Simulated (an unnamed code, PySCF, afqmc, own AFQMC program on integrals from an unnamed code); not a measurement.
# CH2 at 16 levels of theory: results, times and hardware

CH2 has 3 atoms, and is taken here as neutral and with spin multiplicity 1. A run at the full CI/cc-pVTZ level (58 basis functions) finished in 24 s in the unnamed code, on one NVIDIA H100 GPU and 2 threads of an AMD EPYC 7R13 (Zen 3).

Neighbour distances: C–H 1.11 Å. Single points, run with the unnamed code.

| Method | Basis | Energy (hartree) | Correlation energy (hartree) | Wall time | Hardware | Notes |
| --- | --- | --- | --- | --- | --- | --- |
| PBE | cc-pVQZ (115 functions) | −39.09278 | – | 2.6 s | 1 × NVIDIA H100 + 2 threads, AMD EPYC 7R13 (Zen 3) | unrestricted |
| r²SCAN | cc-pVQZ (115 functions) | −39.13099 | – | 4.0 s | 1 × NVIDIA H100 + 2 threads, AMD EPYC 7R13 (Zen 3) | unrestricted |
| HF | cc-pVQZ (115 functions) | −38.91351 | – | 0.95 s | 1 thread, AMD EPYC 7R13 (Zen 3) | unrestricted |
| B3LYP | cc-pVQZ (115 functions) | −39.16122 | – | 4.3 s | 1 × NVIDIA H100 + 2 threads, AMD EPYC 7R13 (Zen 3) | unrestricted |
| PBE0 | cc-pVQZ (115 functions) | −39.10167 | – | 4.5 s | 1 × NVIDIA H100 + 2 threads, AMD EPYC 7R13 (Zen 3) | unrestricted |
| ωB97M-V | cc-pVQZ (115 functions) | −39.12665 | – | 4.0 s | 1 × NVIDIA H100 + 2 threads, AMD EPYC 7R13 (Zen 3) | unrestricted |
| B2PLYP | cc-pVQZ (115 functions) | −39.11857 | – | 5.5 s | 1 × NVIDIA H100 + 2 threads, AMD EPYC 7R13 (Zen 3) | 1 frozen orbital; unrestricted |
| RPA@PBE | cc-pVQZ (115 functions) | −39.18097 | −0.27554 | 3.5 s | 1 × NVIDIA H100 + 2 threads, AMD EPYC 7R13 (Zen 3) | 1 frozen orbital; unrestricted |
| CCSD(T) | cc-pVQZ (115 functions) | −39.07176 | −0.15825 | 4.4 s | 1 × NVIDIA H100 + 2 threads, AMD EPYC 7R13 (Zen 3) | 1 frozen orbital; unrestricted |
| CCSDT(Q) | cc-pVTZ (58 functions) | −39.06229 | −0.15144 | 9.0 s | 1 × NVIDIA H100 + 2 threads, AMD EPYC 7R13 (Zen 3) | 1 frozen orbital; unrestricted |
| CCSDTQ | cc-pVTZ (58 functions) | −39.06241 | −0.17010 | 7.0 s | 1 × NVIDIA H100 + 2 threads, AMD EPYC 7R13 (Zen 3) | 1 frozen orbital |
| full CI | cc-pVTZ (58 functions) | −39.06242 | – | 24 s | 1 × NVIDIA H100 + 2 threads, AMD EPYC 7R13 (Zen 3) | 1 frozen orbital |

No ratio to PBE/cc-pVQZ is drawn for the higher levels, because of different settings or searches for a lower state. ⟨S²⟩ of the unrestricted determinant reaches 0.74, against 0.00 for a pure spin state. The T1 diagnostic reaches 0.092, so coupled cluster is less dependable here than usual.

Neighbour distances: C–H 1.11 Å. The geometry need not be a minimum. Single points, computed with afqmc (an in-house AFQMC program). Settings: unrestricted; 6 correlated electrons; integrals made beforehand.

| Method | Basis | Energy (hartree) | Notes |
| --- | --- | --- | --- |
| AFQMC/CISD | cc-pVDZ (24 functions) | −39.02293 | phaseless, with the CISD trial state; statistical error 0.07 millihartree |
| AFQMC/CISD | cc-pVTZ (58 functions) | −39.06212 | phaseless, with the CISD trial state; statistical error 0.31 millihartree |

Another geometry was used too. Neighbour distances: C–H 1.06 Å. Single points, computed with PySCF 2.14.0.

| Method | Basis | Energy (hartree) | Correlation energy (hartree) | HOMO–LUMO gap (eV) | Dipole (D) | Notes |
| --- | --- | --- | --- | --- | --- | --- |
| r²SCAN | cc-pVTZ (58 functions) | −39.08854 | – | 0.69 | 1.57 |  |
| PBE0 | cc-pVTZ (58 functions) | −39.06550 | – | 2.75 | 1.58 |  |
| B2PLYP | cc-pVTZ (58 functions) | −39.08546 | – | – | – | 1 frozen orbital |
| MP2 | SBKJC (12 functions) | −6.51320 | −0.05546 | – | – | core potential |
| CISD | SBKJC (12 functions) | −6.53066 | −0.07292 | – | – | core potential |
| CCSD(T) | cc-pVTZ (58 functions) | −39.04032 | −0.16793 | – | – | 1 frozen orbital |
| CCSDT(Q) | cc-pVTZ (58 functions) | −39.04231 | −0.16992 | – | – | 1 frozen orbital |

CCSDT(Q)/cc-pVTZ lies 1.99 millihartree below CCSD(T)/cc-pVTZ.

Neighbour distances: C–H 1.11 Å. The geometry need not be a minimum. Single points, run with the unnamed code. Settings: cc-pVDZ (24 functions). Each one ran with 1 thread of an Arm Neoverse V2.

| Method | Energy (hartree) | Wall time | Notes |
| --- | --- | --- | --- |
| PBE | −39.07492 | 0.81 s | unrestricted |
| MRCISD+Q(2,2) | −39.02382 | 0.39 s | frozen core |

No ratio is drawn from the two times, since the runs differ in settings. ⟨S²⟩ of the unrestricted determinant reaches 0.65, against 0.00 for a pure spin state.

The full CI/cc-pVTZ run was launched with `dft run in.yaml --threads 2 --pin off --events-out ev --progress --plain --max-ram 49920MiB --backend cuda --devices 0, --max-vram 37GiB`.

Each time is the wall time of a single run on a shared host, where other jobs can slow it. Other jobs may have used the GPU too. The times of the unnamed code are those of a development build of December 2026. Unless noted, its times include a search for a lower state from other starts. The results hold for the settings shown, and need not be converged.
